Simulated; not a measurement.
What HF and r²SCAN cost for B2SiH3F

B2SiH3F (SMILES B[Si]BF) has 7 atoms, and is taken here as neutral and with spin multiplicity 3, which need not be its ground state. A run at the r²SCAN-D4/def2-SVP level (75 basis functions) took 7.2 s, on 1 thread of an Intel Xeon at 2.5 GHz (Skylake/Cascade Lake). Every run below took under ten seconds.

Neighbour distances: B–Si 1.88 to 1.90 Å, B–F 1.36 Å, B–H 1.18 Å. Single points, computed with an electronic-structure code. Settings: unrestricted. Each run used 1 thread of an Intel Xeon at 2.5 GHz (Skylake/Cascade Lake).

Method     Basis                    Energy (hartree)  Wall time  Notes
r²SCAN-D4  def2-SVP (75 functions)  −440.44886        7.2 s      no search from other starts
HF         STO-3G (27 functions)    −434.04679        1.4 s

No ratio is drawn from the two times, since the runs differ in settings.

The r²SCAN-D4/def2-SVP run was launched with:
    dft run input.yaml --threads 1 --pin off --max-ram 2610MiB --events-out events.jsonl --progress --plain --runs-dir runs

Each time is the wall time of a single run on a host shared with other jobs, which makes it rough. The program was a development build of December 2026, and later builds may differ in speed. Unless noted, its times include a search for a lower state from other starts. Results belong to these settings; their convergence is not shown here.
